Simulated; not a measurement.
The cost of calculations on C7H4O5W

C7H4O5W has 17 atoms, and is taken here with a charge of +1 and with spin multiplicity 2. A run at the PBE0-D4/def2-TZVP level (436 basis functions) finished in 7.0 s, on one NVIDIA H100 GPU and 2 threads of an AMD EPYC 7R13 (Zen 3).

Neighbour distances: W–C 2.02 to 2.45 Å, C–O 1.15 Å, C–C 1.39 Å, C–H 1.09 Å. Single points, run with an electronic-structure code. Settings: def2-TZVP (436 functions); unrestricted; no search from other starts; density fitting; core potential. Each one ran with one NVIDIA H100 GPU and 2 threads of an AMD EPYC 7R13 (Zen 3).

Method        Energy (hartree)  Wall time  Notes
PBE-D4        −711.82600        7.0 s      started from an earlier run
r²SCAN-D4     −712.18191        4.7 s      started from an earlier run
HF            −708.20474        3.5 s      started from an earlier run
CAM-B3LYP-D4  −712.13967        12 s       started from an earlier run
PBE0-D4       −711.73960        7.0 s
r²SCANh-D4    −712.10602        6.5 s      started from an earlier run

No ratio to PBE-D4 is drawn for the higher levels, because of different settings or a start from an earlier run.

The PBE0-D4 run was launched with:
    dft run in.yaml --threads 2 --pin off --events-out ev --progress --plain --max-ram 32768MiB --backend cuda --devices 0, --max-vram 18GiB

Each time is the wall time of a single run on a shared host, where other jobs can slow it. Other jobs may have used the GPU too. The times of the program are those of a development build of December 2026. Results belong to these settings; their convergence is not shown here.
